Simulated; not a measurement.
# How long does CCSD(T) take for CH4AlBS?

CH4AlBS has 8 atoms, and is taken here as neutral and with spin multiplicity 1. A run at the CCSD(T)/def2-TZVPP level (202 basis functions) finished in 47 s, on 2 threads of an Arm Neoverse V2. Every run below took under a minute.

Neighbour distances include: Al–S 2.20 Å, C–S 1.77 Å, Al–C 2.21 Å, Al–B 2.16 Å. No bond of normal length joins CH2AlBS and H2, which come within 2.42 Å. Single points, run with an electronic-structure code. Settings: def2-TZVPP (202 functions). Each run used 2 threads of an Arm Neoverse V2.

| Method | Energy (hartree) | Correlation energy (hartree) | HOMO–LUMO gap (eV) | Wall time | Notes |
| --- | --- | --- | --- | --- | --- |
| PBE-D4 | −705.55723 | – | – | 2.1 s |  |
| r²SCAN-D4 | −705.85459 | – | – | 4.8 s |  |
| B3LYP-D4 | −706.00572 | – | – | 2.7 s |  |
| PBE0-D4 | −705.61420 | – | 3.16 | 3.2 s |  |
| ωB97M-V | −705.87235 | – | – | 11 s |  |
| CCSD(T) | −704.87631 | −0.61102 | – | 47 s | 12 frozen orbitals |

On like hardware and at like settings, r²SCAN-D4 took about 2.3 times as long as PBE-D4, ωB97M-V about 5.0 times and CCSD(T) about 22 times.

The CCSD(T) run was launched with `dft run in.yaml --threads 2 --pin off --events-out ev --progress --plain --max-ram 4352MiB`.

Each time is the wall time of a single run on a shared host, where other jobs can slow it. The times of the program are those of a development build of December 2026. Unless noted, its times include a search for a lower state from other starts. Results belong to these settings; their convergence is not shown here.
